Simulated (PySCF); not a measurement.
# How long does PBE0 take for C8H8O?

C8H8O (SMILES C=C1C=CC=C1C(C)=O) has 17 atoms, and is taken here as neutral and with spin multiplicity 1. An NMR calculation at the PBE0/pcSseg-1 level (193 basis functions) needed 32 s in PySCF, on 1 thread of an Intel Xeon Platinum 8488C (Sapphire Rapids). Every run below took under five minutes.

Neighbour distances: C–O 1.21 Å, C–C 1.33 to 1.51 Å, C–H 1.07 to 1.09 Å. NMR calculation, computed with PySCF 2.14.0 (with in-house routines). Settings: pcSseg-1 (193 functions); density fitting. PBE0 took 32 s on 1 thread of an Intel Xeon Platinum 8488C (Sapphire Rapids). Result: mean C shielding 50.3 ppm, mean H shielding 26.65 ppm, HOMO–LUMO gap 4.22 eV.

Another geometry was used too. Neighbour distances: C–O 1.22 Å, C–C 1.35 to 1.51 Å, C–H 1.09 to 1.10 Å. TDDFT calculation with polarisability, run with PySCF 2.14.0 (with in-house routines). Settings: def2-SVPD (247 functions); density fitting; continuum solvent, chloroform. ωB97X-D (6 singlets) took 2.0 min on 1 thread of an Intel Xeon at 2.5 GHz. Result: lowest singlet excitation 3.43 eV, HOMO–LUMO gap 7.71 eV.

Times are wall-clock times, each measured once on a shared host, where other jobs can slow it. Results belong to these settings; their convergence is not shown here.
